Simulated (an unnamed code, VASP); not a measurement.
# The cost of calculations on Si47C47S

The system is a supercell of composition Si47C47S with a charge of −1 per cell.

Cell: 95 atoms, edges of 10.718, 10.718 and 10.129 Å, angles of 90°, 90° and 120°, 10.61 Å³ per atom. Single points with forces, computed with the unnamed code. Settings: a 1×1×1 shifted k mesh; spin-polarised; total moment held. Each one ran with 8 threads of an Arm Neoverse V1.

| Method | Basis | Gap (eV) | Largest force (eV/Å) | Net moment (μB) | Wall time | Notes |
| --- | --- | --- | --- | --- | --- | --- |
| PBE | PAW (an earlier set), 420 eV | 0.15 | 0.028 | 1.00 | 19 s | started from an earlier run |
| r²SCAN | PAW (an earlier set), 500 eV | 0.31 | 0.400 | 1.00 | 57 s |  |

No cost ratio is given, since the runs differ in settings.

The cell is the same as above. Single point with forces, stress, populations and field gradients, computed with VASP 6.6.1. Settings: plane waves to 520 eV with PAW (C, S, Si); a 1×1×1 shifted k mesh; spin-polarised; symmetry off; total moment held; HSE06 (PRECFOCK = Fast) with 8 MPI ranks on an Intel Xeon 6975P-C (Granite Rapids). Result: largest force 0.444 eV/Å, net moment 1.00 μB.

Each step of the HSE06 run was launched with `mpirun -np 8 vasp_std > vasp.out`.

Each time is the wall time of a single run on a host shared with other jobs, which makes it rough. The unnamed code was a development build of December 2026, and later builds may differ in speed. With spin, its times can include a search for a lower state. Gaps lie between the cell's highest filled and lowest empty level on the k mesh. The results hold for the settings shown, and need not be converged.
